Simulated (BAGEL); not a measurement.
# What HF and B3LYP cost for CH5AlCl

CH5AlCl has 8 atoms, and is taken here with a charge of −1 and with spin multiplicity 1. A run at the B3LYP/6-311+G** level (112 basis functions) finished in 9.0 s in BAGEL, on 1 thread of an Arm Neoverse V1. Every run below took under ten seconds.

Neighbour distances include: Al–Cl 2.72 Å, C–Cl 1.79 Å, Al–C 2.07 Å, Al–H 1.61 Å. Single points, run with BAGEL 1.2.2. Settings: 6-311+G** (112 functions); density fitting with qzvpp-jkfit. Hardware for each run: 1 thread of an Arm Neoverse V1.

| Method | Energy (hartree) | HOMO–LUMO gap (eV) | Wall time |
| --- | --- | --- | --- |
| HF | −742.21410 | 9.67 | 1.5 s |
| B3LYP | −743.83490 | 5.22 | 9.0 s |
| PBE0 | −743.46542 | 5.58 | 8.7 s |

No ratio to HF is drawn for B3LYP or PBE0, because of a very short run.

The B3LYP run was launched with `BAGEL_NUM_THREADS=1 BAGEL input.json > input.out`.

Times are wall-clock times, each measured once on a host shared with other jobs, which makes it rough. The results hold for the settings shown, and need not be converged.
